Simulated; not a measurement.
# The cost of calculations on CH3LiNSi

CH3LiNSi (SMILES [Li][N]=[SiH][CH2]) has 7 atoms, and is taken here as neutral and with spin multiplicity 2. A run at the CCSD(T)/def2-TZVPP level (165 basis functions) took 1.8 min, on 2 threads of an Arm Neoverse V2. Every run below took under five minutes.

Neighbour distances include: Si–N 1.60 Å, Si–C 1.79 Å, Li–N 1.72 Å, Si–H 1.49 Å. Single points, computed with an electronic-structure code. Settings: def2-TZVPP (165 functions); unrestricted. Hardware for each run: 2 threads of an Arm Neoverse V2.
- PBE-D4: 6.0 s; energy −391.37498 hartree
- r²SCAN-D4: 12 s; energy −391.57981 hartree
- B3LYP-D4: 5.5 s; energy −391.70303 hartree
- PBE0-D4: 6.5 s; energy −391.40621 hartree
- ωB97M-V: 22 s; energy −391.58970 hartree
- CCSD(T) (7 frozen orbitals): 1.8 min; energy −390.99921 hartree, correlation energy −0.55669 hartree

No ratio to PBE-D4 is drawn for the higher levels, because of different settings or searches for a lower state. ⟨S²⟩ of the unrestricted determinant reaches 1.04, against 0.75 for a pure spin state.

The CCSD(T) run was launched with `dft run in.yaml --threads 2 --pin off --events-out ev --progress --plain --max-ram 4352MiB`.

Each time is the wall time of a single run on a shared host, where other jobs can slow it. The program was a development build of December 2026, and later builds may differ in speed. Unless noted, its times include a search for a lower state from other starts. The results hold for the settings shown, and need not be converged.
